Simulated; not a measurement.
# Cd9Te9: results and run times by method

The system is a slab of composition Cd9Te9. A run at the HSE06 level (18 atoms, 4×4×1 k mesh) needed 41 s, on one NVIDIA H100 GPU and 2 threads of an AMD EPYC 7R13 (Zen 3). Every run below took under a minute.

Cell: 18 atoms, edges of 4.680, 6.619 and 32.721 Å, angles of 90°. Single points, computed with an electronic-structure code. Settings: plane waves to 420 eV with PAW (an earlier set); no spin polarisation. Each run used one NVIDIA H100 GPU and 2 threads of an AMD EPYC 7R13 (Zen 3).

| Method | k mesh | Gap (eV) | Wall time | Notes |
| --- | --- | --- | --- | --- |
| PBE | 10×6×1 | 0.97 | 6.7 s | also forces |
| HSE06 | 4×4×1 | 1.75 | 41 s |  |

No cost ratio is given, since the runs differ in settings.

Another structure of this composition, at the start: 18 atoms, edges of 4.609, 6.518 and 32.437 Å, angles of 90°. Relaxation of the atoms, run with an electronic-structure code. Settings: plane waves to 500 eV with PAW (an earlier set); a 5×4×1 k mesh; no spin polarisation. r²SCAN+rVV10 took 38 s on one NVIDIA H100 GPU and 2 threads of an AMD EPYC 7R13 (Zen 3). Result: gap 1.48 eV.

Each time is the wall time of a single run on a shared host, where other jobs can slow it. Other jobs may have used the GPU too. The times of the program are those of a development build of December 2026. Gaps lie between the cell's highest filled and lowest empty level on the k mesh. The results hold for the settings shown, and need not be converged.
